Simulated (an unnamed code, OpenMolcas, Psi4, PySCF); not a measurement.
# Ge2SiH8: results and run times by method

Ge2SiH8 has 11 atoms, and is taken here as neutral and with spin multiplicity 1. A run at the CCSD(T)/def2-TZVP level (181 basis functions) finished in 82 s in the unnamed code, on 2 threads of an Arm Neoverse V2, building on an earlier run.

Neighbour distances: Ge–Si 2.38 Å, Ge–H 1.54 Å, Si–H 1.50 Å. Single points, computed with the unnamed code. Settings: def2-TZVP (181 functions); no search from other starts; started from an earlier run.

| Method | Energy (hartree) | Correlation energy (hartree) | HOMO–LUMO gap (eV) | Wall time | Hardware | Notes |
| --- | --- | --- | --- | --- | --- | --- |
| LDA | −4440.74965 | – | 5.88 | 1.4 s | 2 threads, Arm Neoverse V2 |  |
| BLYP-D4 | −4448.41002 | – | 5.93 | 2.7 s | 2 threads, Arm Neoverse V2 |  |
| B97M-V | −4447.46457 | – | 6.42 | 13 s | 2 threads, Arm Neoverse V2 |  |
| r²SCAN-D4 | −4448.26205 | – | 6.47 | 7.0 s | 2 threads, Arm Neoverse V1 |  |
| HF | −4444.32563 | – | 13.32 | 2.5 s | 2 threads, Arm Neoverse V2 |  |
| B3LYP-D4 | −4448.44662 | – | 7.40 | 4.0 s | 2 threads, Arm Neoverse V2 |  |
| HSE06-D4 | −4447.65620 | – | 7.06 | 4.3 s | 2 threads, Arm Neoverse V2 |  |
| PBE0-D4 | −4447.66353 | – | 7.81 | 3.8 s | 2 threads, Arm Neoverse V2 |  |
| PBE-QIDH | −4446.90678 | – | – | 7.0 s | 2 threads, Arm Neoverse V2 | 23 frozen orbitals |
| MP2 | −4444.95975 | −0.63407 | – | 4.6 s | 2 threads, Arm Neoverse V1 | 23 frozen orbitals |
| RPA@PBE | −4445.34708 | −1.09496 | – | 5.5 s | 2 threads, Arm Neoverse V2 | 23 frozen orbitals |
| CCSD(T) | −4445.03514 | −0.70946 | – | 82 s | 2 threads, Arm Neoverse V2 | 23 frozen orbitals |

No ratio to LDA is drawn for the higher levels, because of different hardware or a start from an earlier run. MP2 gives 89 % of the correlation energy of CCSD(T).

Another geometry was used too. Neighbour distances: Ge–Si 2.38 Å, Ge–H 1.54 Å, Si–H 1.49 Å. Single points, computed with Psi4 1.11.

| Method | Basis | Energy (hartree) | Correlation energy (hartree) | HOMO–LUMO gap (eV) | Dipole (D) | Hardware | Notes |
| --- | --- | --- | --- | --- | --- | --- | --- |
| HF | def2-SVP (122 functions) | −4443.69543 | – | 13.61 | 0.17 | 1 thread, AMD EPYC 7R43 (Zen 3) | density fitting |
| TPSSh-D3(BJ) | def2-SVP (122 functions) | −4447.66968 | – | 7.16 | 0.12 | 1 thread, Intel Xeon Platinum 8375C (Ice Lake) | density fitting |
| DSD-PBEP86 | cc-pVDZ (112 functions) | −4446.15358 | – | – | – | 1 thread, Intel Xeon Platinum 8259CL (Cascade Lake) | 23 frozen orbitals; density fitting for correlation |
| MP3 | cc-pVDZ (112 functions) | −4444.65003 | −0.40315 | – | – | 1 thread, Intel Xeon Platinum 8259CL (Cascade Lake) | 23 frozen orbitals |

No ratio to HF/def2-SVP is drawn for TPSSh-D3(BJ)/def2-SVP, DSD-PBEP86/cc-pVDZ or MP3/cc-pVDZ, since the runs differ in hardware and settings.

The geometry is the same as just above. Single points, run with OpenMolcas 26.06. Settings: cc-pVDZ (112 functions). Each one ran with 1 thread of an AMD EPYC 7R43 (Zen 3).

| Method | Energy (hartree) | Correlation energy (hartree) | HOMO–LUMO gap (eV) | Dipole (D) | Notes |
| --- | --- | --- | --- | --- | --- |
| PBE | −4447.42492 | – | 6.14 | 0.11 | also forces |
| r²SCAN | −4448.17626 | – | 6.65 | 0.12 | also forces |
| HF | −4444.24688 | – | 13.52 | 0.22 | also forces |
| PBE0 | −4447.57975 | – | 7.99 | 0.13 | also forces |
| B2PLYP | −4447.25822 | – | – | – | 23 frozen orbitals |
| MP2 | −4444.59569 | −0.34881 | – | – | 23 frozen orbitals |
| CCSD(T) | −4444.67513 | −0.42825 | – | – | 23 frozen orbitals; Cholesky decomposition |

The geometry is the same as just above. Single points, run with PySCF 2.14.0. Each one ran with 1 thread of an Intel Xeon at 2.7 GHz.

| Method | Basis | Energy (hartree) | Correlation energy (hartree) | HOMO–LUMO gap (eV) | Dipole (D) | Notes |
| --- | --- | --- | --- | --- | --- | --- |
| HF | def2-SVP (122 functions) | −4443.69548 | – | 13.61 | 0.17 | also forces |
| PBE0 | def2-SVP (122 functions) | −4447.03113 | – | 8.03 | 0.09 | also forces |
| B2PLYP | aug-cc-pVDZ (171 functions) | −4447.26854 | – | – | – | 23 frozen orbitals |
| MP2 | 3-21G (73 functions) | −4422.84315 | −0.17064 | – | – | 23 frozen orbitals; also forces |

The CCSD(T)/def2-TZVP run was launched with `dft run in.yaml --threads 2 --pin off --events-out ev --progress --plain --max-ram 4352MiB`.

Times are wall-clock times, each measured once on a shared host, where other jobs can slow it. The unnamed code was a development build of December 2026, and later builds may differ in speed. Results belong to these settings; their convergence is not shown here.
